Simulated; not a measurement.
# How long does CCSD(T) take for C5H6N2S2?

C5H6N2S2 (SMILES CC(=S)c1nsc(C)n1) has 15 atoms, and is taken here as neutral and with spin multiplicity 1. A run at the CCSD(T)/def2-SVP level (164 basis functions) needed 18 s, on 4 threads of an AMD EPYC 9R45 (Zen 5).

Neighbour distances include: N–S 1.66 Å, C–S 1.64 to 1.76 Å, C–N 1.30 to 1.38 Å, C–C 1.48 to 1.50 Å. Single points, run with an electronic-structure code. Each run used 4 threads of an AMD EPYC 9R45 (Zen 5).
- MP2 (def2-TZVPP, 385 functions; 17 frozen orbitals): 6.6 s; energy −1098.45122 hartree, correlation energy −1.55383 hartree
- CCSD(T) (def2-SVP, 164 functions; 17 frozen orbitals): 18 s; energy −1097.64278 hartree, correlation energy −1.36764 hartree

No ratio is drawn from the two times, since the runs differ in settings.

Another geometry was used too. Neighbour distances include: N–S 1.61 Å, C–S 1.63 to 1.77 Å, C–N 1.28 to 1.36 Å, C–C 1.44 to 1.49 Å. Single point, run with an electronic-structure code. Settings: def2-SVP (164 functions); no search from other starts. r²SCAN-D4 took 0.92 s on 4 threads of an AMD EPYC 9R45 (Zen 5). Result: energy −1099.31909 hartree.

The CCSD(T)/def2-SVP run was launched with `dft run input.yaml --threads 4 --pin off --max-ram 7830MiB --events-out events.jsonl --progress --plain --runs-dir runs`.

Times are wall-clock times, each measured once on a host shared with other jobs, which makes it rough. The program was a development build of December 2026, and later builds may differ in speed. Unless noted, its times include a search for a lower state from other starts. Results belong to these settings; their convergence is not shown here.
